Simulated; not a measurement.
# C2H6AlCl at 4 levels of theory: results, times and hardware

C2H6AlCl has 10 atoms, and is taken here with a charge of −1 and with spin multiplicity 2. A run at the MP2/def2-SVP level (94 basis functions) took 1.6 s, on 1 thread of an Arm Neoverse V2. Every run below took under ten seconds.

Neighbour distances: Al–Cl 2.27 Å, Al–C 2.03 Å, C–H 1.11 Å. Single points, run with an electronic-structure code. Settings: def2-SVP (94 functions); unrestricted. Each one ran with 1 thread of an Arm Neoverse V2.

| Method | Energy (hartree) | Correlation energy (hartree) | Wall time | Notes |
| --- | --- | --- | --- | --- |
| PBE | −781.81074 | – | 4.2 s |  |
| HF | −780.44928 | – | 1.4 s |  |
| B3LYP | −782.29910 | – | 5.4 s |  |
| MP2 | −780.93723 | −0.48794 | 1.6 s | 12 frozen orbitals |

No ratio to PBE is drawn for B3LYP or MP2, because of searches for a lower state.

The MP2 run was launched with `dft run molecule.yaml --threads 1 --pin off --max-ram 3480MiB --events-out events.jsonl --progress --plain --runs-dir runs`.

Each time is the wall time of a single run on a shared host, where other jobs can slow it. The program was a development build of December 2026, and later builds may differ in speed. Unless noted, its times include a search for a lower state from other starts. The results hold for the settings shown, and need not be converged.
